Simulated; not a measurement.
# What PBE and CCSD(T) cost for SnIClF2

SnIClF2 has 5 atoms, and is taken here with a charge of +1 and with spin multiplicity 2. A run at the CCSD(T)/def2-TZVPP level (204 basis functions) took 33 s, on one NVIDIA H100 GPU and 2 threads of an AMD EPYC 7R13 (Zen 3). Every run below took under five minutes.

Neighbour distances: Sn–I 2.62 Å, Sn–Cl 2.28 Å, Sn–F 1.89 Å. Single points, run with an electronic-structure code. Settings: unrestricted; core potential.

| Method | Basis | Energy (hartree) | Correlation energy (hartree) | Wall time | Hardware | Notes |
| --- | --- | --- | --- | --- | --- | --- |
| PBE-D4 | def2-TZVPP (204 functions) | −1171.38575 | – | 52 s | 2 threads, AMD EPYC 7R13 (Zen 3) |  |
| r²SCAN-D4 | def2-TZVPP (204 functions) | −1171.85037 | – | 1.8 min | 2 threads, AMD EPYC 7R13 (Zen 3) |  |
| B3LYP-D4 | def2-TZVPP (204 functions) | −1171.94262 | – | 77 s | 2 threads, AMD EPYC 7R13 (Zen 3) |  |
| PBE0-D4 | def2-TZVPP (204 functions) | −1171.43781 | – | 68 s | 2 threads, AMD EPYC 7R13 (Zen 3) |  |
| ωB97M-V | def2-TZVPP (204 functions) | −1171.62515 | – | 79 s | 2 threads, AMD EPYC 7R13 (Zen 3) |  |
| B2PLYP | def2-TZVPP (204 functions) | −1171.14744 | – | 82 s | 2 threads, AMD EPYC 7R13 (Zen 3) | 15 frozen orbitals |
| MP2 | def2-QZVPP (348 functions) | −1170.21414 | −1.90772 | 38 s | 1 × NVIDIA H100 + 2 threads, AMD EPYC 7R13 (Zen 3) | 15 frozen orbitals |
| CCSD(T) | def2-TZVPP (204 functions) | −1169.75657 | −1.47984 | 33 s | 1 × NVIDIA H100 + 2 threads, AMD EPYC 7R13 (Zen 3) | 15 frozen orbitals |

No ratio to PBE-D4/def2-TZVPP is drawn for the higher levels, because of different hardware or settings or searches for a lower state.

The CCSD(T)/def2-TZVPP run was launched with `dft run in.yaml --threads 2 --pin off --events-out ev --progress --plain --max-ram 32768MiB --backend cuda --devices 0, --max-vram 18GiB`.

Each time is the wall time of a single run on a host shared with other jobs, which makes it rough. Other jobs may have used the GPU too. The program was a development build of December 2026, and later builds may differ in speed. Unless noted, its times include a search for a lower state from other starts. Results belong to these settings; their convergence is not shown here.
